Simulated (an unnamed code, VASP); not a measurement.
# How long does HSE06 take for LaAs?

The system is a crystal of composition LaAs. A run at the HSE06 level (2 atoms, 4×4×4 k mesh) needed 2.9 min in VASP, with 1 MPI rank on an AMD EPYC 9R45 (Zen 5).

Cell: 2 atoms, space group Fm-3m, edges of 4.349 Å, angles of 60°, 29.09 Å³ per atom. Single points, computed with VASP 6.6.1. Settings: plane waves to 520 eV with PAW (As, La); no spin polarisation.

| Method | k mesh | Gap (eV) | Pressure (GPa) | Wall time | Hardware | Notes |
| --- | --- | --- | --- | --- | --- | --- |
| PBE | 8×8×8 | none | 1.4 | 36 s | 1 MPI rank, AMD EPYC 9R45 (Zen 5) |  |
| r²SCAN | 8×8×8 | 0.02 | 1.6 | 3.1 min | 1 MPI rank, Intel Xeon Platinum 8259CL (Cascade Lake) |  |
| HSE06 | 4×4×4 | none | 0.7 | 2.9 min | 1 MPI rank, AMD EPYC 9R45 (Zen 5) | PRECFOCK = Fast |

No ratio to PBE is drawn for r²SCAN or HSE06, since the runs differ in hardware or settings. The times of r²SCAN and HSE06 include a first step with PBE, which took 39 s and 7.2 s.

The starting cell is the same as above. Relaxations of cell and atoms, run with the unnamed code. Settings: a 9×9×9 k mesh; no spin polarisation. Hardware for each run: 2 threads of an Intel Xeon 6975P-C (Granite Rapids).

| Method | Basis | Relaxed volume (Å³/atom) | Gap (eV) |
| --- | --- | --- | --- |
| PBE | PAW (an earlier set), 420 eV | 29.72 | none |
| r²SCAN | PAW (an earlier set), 500 eV | 29.79 | 0.11 |

Starting cell: 2 atoms, space group Fm-3m, edges of 4.387 Å, angles of 60°, 29.85 Å³ per atom. Relaxation of cell and atoms, computed with VASP 6.6.1. Settings: plane waves to 500 eV with PAW (As, La); a 4×4×4 k mesh; no spin polarisation. HSE06 took 17 min with 1 MPI rank on an Intel Xeon Platinum 8375C (Ice Lake). Result: relaxed volume 29.48 Å³/atom, no gap.

The time of HSE06 includes a first relaxation with PBE, which took 31 s.

Each step of the HSE06 (single point) run was launched with `mpirun -np 1 vasp_std > vasp.out`.

Each time is the wall time of a single run on a host shared with other jobs, which makes it rough. Gaps are read on the k mesh, which can miss the band edges. Results belong to these settings; their convergence is not shown here.
